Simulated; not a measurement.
How long does HSE06 take for InGa2N3?

The system is a crystal of composition InGa2N3. A run at the HSE06 level (6 atoms, 6×6×6 k mesh) finished in 3.4 min, on 4 threads of an Arm Neoverse V2. Every run below took under five minutes.

Cell: 6 atoms, space group Imm2, edges of 5.712 Å, angles of 146.6°, 60° and 131.7°, 12.64 Å³ per atom. Single points with forces and stress, computed with an electronic-structure code. Settings: no spin polarisation.

Method  Basis        k mesh    Gap (eV)  Pressure (GPa)  Largest force (eV/Å)  Wall time  Hardware                    Notes
PBE     PAW, 420 eV  6×6×6     0.72      5.3             0.037                 5.3 s      4 threads, Arm Neoverse N1
r²SCAN  PAW, 500 eV  10×10×10  1.06      0.0             0.005                 26 s       4 threads, Arm Neoverse V2  also bands on a path
HSE06   PAW, 420 eV  6×6×6     1.82      −0.6            0.154                 3.4 min    4 threads, Arm Neoverse V2  also bands on a path
PBE0    PAW, 420 eV  6×6×6     2.47      −0.8            0.156                 3.3 min    4 threads, Arm Neoverse V2  also bands on a path and fields on a grid

No ratio to PBE is drawn for r²SCAN, HSE06 or PBE0, since the runs differ in hardware and settings. From PBE to HSE06 the gap goes from 0.72 to 1.82 eV.

Starting cell: 6 atoms, space group Imm2, edges of 5.772 Å, angles of 146.6°, 60° and 131.7°, 13.06 Å³ per atom. Relaxation of cell and atoms, computed with an electronic-structure code. Further output: fields on a grid. Settings: plane waves to 500 eV with PAW; an 8×8×8 k mesh; no spin polarisation. r²SCAN took 65 s on 4 threads of an Arm Neoverse V2. Result: relaxed volume 12.64 Å³/atom, gap 1.06 eV.

The HSE06 run was launched with:
    dft run input.yaml --threads 4 --pin off --max-ram 6451MiB --backend cpu --events-out ev --progress --plain --runs-dir out

Each time is the wall time of a single run on a host shared with other jobs, which makes it rough. The times of the program are those of a development build of December 2026. Gaps are read on the k mesh, which can miss the band edges. Results belong to these settings; their convergence is not shown here.
